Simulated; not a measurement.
# Si16C15F: results and run times by method

The system is a supercell of composition Si16C15F with a charge of −1 per cell. A run at the HSE06 level (32 atoms, 1×1×1 shifted k mesh) finished in 14 s, on 8 threads of an Arm Neoverse V1, building on an earlier run.

Cell: 32 atoms, edges of 7.586 Å, angles of 109.5°, 10.50 Å³ per atom. Single points with forces, computed with an electronic-structure code. Settings: a 1×1×1 shifted k mesh; no spin polarisation. Each run used 8 threads of an Arm Neoverse V1.

| Method | Basis | Gap (eV) | Largest force (eV/Å) | Wall time | Notes |
| --- | --- | --- | --- | --- | --- |
| PBE | PAW (an earlier set), 550 eV | 0.79 | 0.016 | 3.2 s |  |
| r²SCAN | PAW (an earlier set), 500 eV | 1.02 | 0.296 | 4.2 s |  |
| HSE06 | PAW (an earlier set), 420 eV | 1.53 | 0.317 | 14 s | started from an earlier run; also populations and analysis of states |

No ratio to PBE is drawn for r²SCAN or HSE06, since the runs differ in settings. At one k point in this cell, the results of HSE06 may be off.

The HSE06 run was launched with `dft run input.yaml --threads 8 --pin off --max-ram 19783MiB --backend cpu --events-out ev --progress --plain --runs-dir out`.

Each time is the wall time of a single run on a shared host, where other jobs can slow it. The program was a development build of December 2026, and later builds may differ in speed. Gaps lie between the cell's highest filled and lowest empty level on the k mesh. The 1×1×1 mesh is coarse, and a denser one would cost more. Results belong to these settings; their convergence is not shown here.
